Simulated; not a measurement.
# The cost of calculations on WAl32O48F6

The system is a slab of composition WAl32O48F6. A run at the r²SCAN level (87 atoms, 1×1×1 k mesh) took 9.4 s, on one NVIDIA H100 GPU and 4 threads of an AMD EPYC 7R13 (Zen 3). Every run below took under ten seconds.

Cell: 87 atoms, edges of 9.518, 9.518 and 23.672 Å, angles of 90°, 90° and 120°. Single points with forces, computed with an electronic-structure code. Settings: a 1×1×1 k mesh; no spin polarisation. Each one ran with one NVIDIA H100 GPU and 4 threads of an AMD EPYC 7R13 (Zen 3).

| Method | Basis | Gap (eV) | Largest force (eV/Å) | Wall time |
| --- | --- | --- | --- | --- |
| PBE | PAW, 420 eV | 0.06 | 6.349 | 4.3 s |
| RPBE | PAW, 420 eV | 0.06 | 6.134 | 2.8 s |
| r²SCAN | PAW, 500 eV | 0.06 | 7.168 | 9.4 s |

No ratio to PBE is drawn for r²SCAN, since the runs differ in settings. The forces show that the atoms are well away from equilibrium.

Times are wall-clock times, each measured once on a host shared with other jobs, which makes it rough. Other jobs may have used the GPU too. The times of the program are those of a development build of December 2026. Gaps lie between the cell's highest filled and lowest empty level on the k mesh. The 1×1×1 mesh is coarse, and a denser one would cost more. The results hold for the settings shown, and need not be converged.
